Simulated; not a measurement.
# GeNH2SF at 2 levels of theory: results, times and hardware

GeNH2SF (SMILES [F][Ge-]=[N][SH2+]) has 6 atoms, and is taken here as neutral and with spin multiplicity 1. A run at the r²SCAN-D4/def2-SVP level (88 basis functions) took 1.8 s, on 2 threads of an Arm Neoverse V1. Every run below took under ten seconds.

Neighbour distances: Ge–F 1.89 Å, Ge–N 1.79 Å, N–S 1.56 Å, S–H 1.40 Å. Single points, run with an electronic-structure code. Each run used 2 threads of an Arm Neoverse V1.

| Method | Basis | Energy (hartree) | Wall time | Notes |
| --- | --- | --- | --- | --- |
| r²SCAN-D4 | def2-SVP (88 functions) | −2630.34291 | 1.8 s | no search from other starts |
| HF | STO-3G (39 functions) | −2597.66899 | 0.20 s |  |

No cost ratio is given, since the runs differ in settings.

The r²SCAN-D4/def2-SVP run was launched with `dft run input.yaml --threads 2 --pin off --max-ram 4350MiB --events-out events.jsonl --progress --plain --runs-dir runs`.

Each time is the wall time of a single run on a shared host, where other jobs can slow it. The program was a development build of December 2026, and later builds may differ in speed. Unless noted, its times include a search for a lower state from other starts. Results belong to these settings; their convergence is not shown here.
